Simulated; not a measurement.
The cost of calculations on C2H8AlFS

C2H8AlFS has 13 atoms, and is taken here as neutral and with spin multiplicity 1. A run at the CCSD(T)/def2-TZVPP level (289 basis functions) needed 2.1 min, on 8 threads of an Arm Neoverse V2.

Neighbour distances include: Al–S 2.41 Å, Al–F 1.66 Å, Al–C 1.94 to 2.07 Å, S–H 1.34 to 1.58 Å. The geometry comes from a search for a transition state. Single points, computed with an electronic-structure code. Hardware for each run: 8 threads of an Arm Neoverse V2.

Method     Basis                       Energy (hartree)  Correlation energy (hartree)  HOMO–LUMO gap (eV)  Wall time  Notes
BLYP-D4    def2-TZVPP (289 functions)  −821.62821        –                             –                   1.4 s
PBE-D4     def2-TZVPP (289 functions)  −821.15853        –                             –                   1.3 s
B97M-V     def2-TZVPP (289 functions)  −821.47817        –                             –                   5.5 s
r²SCAN-D4  def2-TZVPP (289 functions)  −821.53286        –                             –                   2.7 s
HF         STO-3G (41 functions)       −809.68997        –                             –                   0.10 s
B3LYP-D4   def2-TZVPP (289 functions)  −821.73520        –                             –                   1.8 s
PBE0-D4    def2-TZVPP (289 functions)  −821.22748        –                             7.59                2.0 s
ωB97M-V    def2-TZVPP (289 functions)  −821.54562        –                             –                   5.5 s
B2PLYP     def2-TZVPP (289 functions)  −821.29052        –                             –                   3.4 s      13 frozen orbitals
MP2        def2-QZVPP (551 functions)  −820.44300        −0.98152                      –                   15 s       13 frozen orbitals
RPA@PBE    def2-TZVPP (289 functions)  −820.88006        −1.50544                      –                   3.5 s      13 frozen orbitals
CCSD(T)    def2-TZVPP (289 functions)  −820.43114        −0.99715                      –                   2.1 min    13 frozen orbitals

At the same numerical settings on the same kind of machine, B2PLYP/def2-TZVPP took about 2.6 times as long as PBE-D4/def2-TZVPP, RPA@PBE/def2-TZVPP about 2.7 times and CCSD(T)/def2-TZVPP about 98 times. No ratio to PBE-D4/def2-TZVPP is drawn for MP2/def2-QZVPP, since the runs differ in settings.

The CCSD(T)/def2-TZVPP run was launched with:
    dft run in.yaml --threads 8 --pin off --events-out ev --progress --plain --max-ram 19148MiB

Times are wall-clock times, each measured once on a host shared with other jobs, which makes it rough. The program was a development build of December 2026, and later builds may differ in speed. Unless noted, its times include a search for a lower state from other starts. The results hold for the settings shown, and need not be converged.
